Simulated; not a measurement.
# How long does HSE06 take for Ag2IBr?

The system is a crystal of composition Ag2IBr. A run at the HSE06 level (4 atoms, 4×4×4 k mesh) needed 58 s, on 4 threads of an Arm Neoverse N1. Every run below took under a minute.

Cell: 4 atoms, space group R-3m, edges of 7.245 Å, angles of 34°, 26.47 Å³ per atom. Single points with forces and stress, computed with an electronic-structure code. Settings: no spin polarisation.
- PBE (plane waves to 420 eV with PAW; 6×6×6 mesh): 4.0 s on 4 threads of an Arm Neoverse N1; gap 0.68 eV, pressure 0.9 GPa, largest force 0.039 eV/Å
- r²SCAN (plane waves to 500 eV with PAW; 6×6×6 mesh): 7.8 s on 2 threads of an Arm Neoverse V2; gap 1.29 eV, pressure 0.0 GPa, largest force 0.004 eV/Å
- HSE06 (plane waves to 420 eV with PAW; 4×4×4 mesh; also fields on a grid): 58 s on 4 threads of an Arm Neoverse N1; gap 1.89 eV, pressure 0.8 GPa, largest force 0.016 eV/Å

No ratio to PBE is drawn for r²SCAN or HSE06, since the runs differ in hardware or settings.

Starting cell: 4 atoms, space group R-3m, edges of 7.314 Å, angles of 33.9°, 27.10 Å³ per atom. Relaxation of cell and atoms, computed with an electronic-structure code. Further output: fields on a grid. Settings: plane waves to 500 eV with PAW; a 6×6×6 k mesh; no spin polarisation. r²SCAN took 47 s on 2 threads of an Intel Xeon at 2.7 GHz. Result: relaxed volume 26.47 Å³/atom, gap 1.29 eV.

The HSE06 run was launched with `dft run input.yaml --threads 4 --pin off --max-ram 3686MiB --backend cpu --events-out ev --progress --plain --runs-dir out`.

Each time is the wall time of a single run on a host shared with other jobs, which makes it rough. The times of the program are those of a development build of December 2026. Gaps are read on the k mesh, which can miss the band edges. Results belong to these settings; their convergence is not shown here.
